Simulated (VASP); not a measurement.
# How long does r²SCAN take for Al4O4Cl4?

The system is a slab of composition Al4O4Cl4. A run at the r²SCAN level (12 atoms, 5×5×1 shifted k mesh) needed 18 min in VASP, with 1 MPI rank on an Intel Xeon Platinum 8488C (Sapphire Rapids).

Starting cell: 12 atoms, edges of 3.610, 3.620 and 29.272 Å, angles of 90°. Relaxation of the atoms, run with VASP 6.6.1. Settings: plane waves to 520 eV with PAW (Al, Cl, O); a 7×7×1 k mesh; no spin polarisation. PBE-D3(BJ) took 29 min with 1 MPI rank on an AMD EPYC (Zen 5). Result: gap 4.33 eV.

Another structure of this composition: 12 atoms, edges of 3.754, 3.629 and 27.635 Å, angles of 90°, 90° and 88.9°. Single point with forces and stress, computed with VASP 6.6.1. Settings: plane waves to 580 eV with PAW (Al, Cl, O); a 5×5×1 shifted k mesh; no spin polarisation. r²SCAN took 18 min with 1 MPI rank on an Intel Xeon Platinum 8488C (Sapphire Rapids). Result: gap 0.43 eV, largest force 5.787 eV/Å.

The forces show that the atoms are well away from equilibrium. The time of r²SCAN includes a first step with PBE, which took 5.2 min.

Each step of the r²SCAN run was launched with `mpirun -np 1 vasp_std > vasp.out`.

Times are wall-clock times, each measured once on a host shared with other jobs, which makes it rough. Gaps lie between the cell's highest filled and lowest empty level on the k mesh. The results hold for the settings shown, and need not be converged.
